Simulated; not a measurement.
# The cost of calculations on C2H2P2

C2H2P2 (SMILES C1=CP=P1) has 6 atoms, and is taken here as neutral and with spin multiplicity 1. A run at the r²SCAN-D4/def2-SVP level (74 basis functions) finished in 1.6 s, on 1 thread of an Arm Neoverse V2. Every run below took under ten seconds.

Neighbour distances: P–P 2.06 Å, C–P 1.90 Å, C–C 1.32 Å, C–H 1.08 Å. Single points, run with an electronic-structure code. Each run used 1 thread of an Arm Neoverse V2.

| Method | Basis | Energy (hartree) | Wall time | Notes |
| --- | --- | --- | --- | --- |
| r²SCAN-D4 | def2-SVP (74 functions) | −759.65537 | 1.6 s | no search from other starts |
| HF | STO-3G (30 functions) | −749.66458 | 0.14 s |  |

No ratio is drawn from the two times, since the runs differ in settings.

The r²SCAN-D4/def2-SVP run was launched with `dft run input.yaml --threads 1 --pin off --max-ram 2610MiB --events-out events.jsonl --progress --plain --runs-dir runs`.

Each time is the wall time of a single run on a shared host, where other jobs can slow it. The times of the program are those of a development build of December 2026. Unless noted, its times include a search for a lower state from other starts. Results belong to these settings; their convergence is not shown here.
